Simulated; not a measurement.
# ZnPH3Cl2 at 2 levels of theory: results, times and hardware

ZnPH3Cl2 has 7 atoms, and is taken here as neutral and with spin multiplicity 1. A geometry optimisation at the PBE0/def2-SVP level (100 basis functions) needed 17 s, on 2 threads of an Intel Xeon 6975P-C (Granite Rapids). Every run below took under a minute.

Neighbour distances at the start: Zn–Cl 2.10 to 2.20 Å, P–H 1.43 Å. No bond of normal length joins ZnCl2 and PH3, which come within 2.58 Å. Geometry optimisation, run with an electronic-structure code. Settings: def2-SVP (100 functions). PBE0 took 17 s on 2 threads of an Intel Xeon 6975P-C (Granite Rapids). Result: energy −3041.70756 hartree, dipole 1.11 D.

Neighbour distances at the start: Zn–Cl 2.11 to 2.20 Å, P–H 1.44 Å. No bond of normal length joins ZnCl2 and PH3, which come within 2.30 Å. Geometry optimisation, run with an electronic-structure code. Settings: def2-SVP (100 functions). PBE took 32 s on 2 threads of an Arm Neoverse V1. Result: energy −3041.56575 hartree, dipole 1.15 D.

The PBE0 run was launched with `dft run input.yaml --threads 2 --pin off --max-ram 3072MiB --backend cpu --events-out ev --progress --plain --runs-dir out`.

Each time is the wall time of a single run on a host shared with other jobs, which makes it rough. The times of the program are those of a development build of December 2026. Unless noted, its times include a search for a lower state from other starts. The results hold for the settings shown, and need not be converged.
